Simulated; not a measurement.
The cost of calculations on C5H5NO2

C5H5NO2 (SMILES N#CCC1CC(=O)O1) has 13 atoms, and is taken here as neutral and with spin multiplicity 1. A run at the r²SCAN-D4/def2-SVP level (137 basis functions) took 2.2 s, on 4 threads of an Arm Neoverse V1. Every run below took under ten seconds.

Neighbour distances: C–O 1.18 to 1.44 Å, C–N 1.14 Å, C–C 1.44 to 1.54 Å, C–H 1.09 Å. Single points, computed with an electronic-structure code. Hardware for each run: 4 threads of an Arm Neoverse V1.

Method     Basis                     Energy (hartree)  Wall time  Notes
r²SCAN-D4  def2-SVP (137 functions)  −398.19457        2.2 s      no search from other starts
HF         STO-3G (45 functions)     −391.32956        0.20 s

No cost ratio is given, since the runs differ in settings.

The r²SCAN-D4/def2-SVP run was launched with:
    dft run input.yaml --threads 4 --pin off --max-ram 7830MiB --events-out events.jsonl --progress --plain --runs-dir runs

Each time is the wall time of a single run on a shared host, where other jobs can slow it. The program was a development build of December 2026, and later builds may differ in speed. Unless noted, its times include a search for a lower state from other starts. The results hold for the settings shown, and need not be converged.
